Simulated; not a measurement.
# How long does CCSD(T) take for CH3NaZn?

CH3NaZn has 6 atoms, and is taken here as neutral and with spin multiplicity 1. A run at the CCSD(T)/def2-TZVPP level (169 basis functions) needed 56 s, on 2 threads of an Arm Neoverse V1. Every run below took under a minute.

Neighbour distances: Na–Zn 2.80 Å, Zn–C 2.01 Å, C–H 1.09 Å. Single points, run with an electronic-structure code. Settings: def2-TZVPP (169 functions). Hardware for each run: 2 threads of an Arm Neoverse V1.

| Method | Energy (hartree) | Correlation energy (hartree) | HOMO–LUMO gap (eV) | Wall time | Notes |
| --- | --- | --- | --- | --- | --- |
| PBE-D4 | −1981.16478 | – | – | 2.8 s |  |
| r²SCAN-D4 | −1981.52751 | – | – | 5.5 s |  |
| B3LYP-D4 | −1981.67944 | – | – | 4.2 s |  |
| PBE0-D4 | −1981.20117 | – | 3.09 | 4.2 s |  |
| ωB97M-V | −1981.45863 | – | – | 11 s |  |
| CCSD(T) | −1980.13218 | −0.86770 | – | 56 s | 11 frozen orbitals |

On like hardware and at like settings, r²SCAN-D4 took about 2.0 times as long as PBE-D4, ωB97M-V about 4.0 times and CCSD(T) about 20 times.

The CCSD(T) run was launched with `dft run in.yaml --threads 2 --pin off --events-out ev --progress --plain --max-ram 4352MiB`.

Times are wall-clock times, each measured once on a host shared with other jobs, which makes it rough. The program was a development build of December 2026, and later builds may differ in speed. Unless noted, its times include a search for a lower state from other starts. The results hold for the settings shown, and need not be converged.
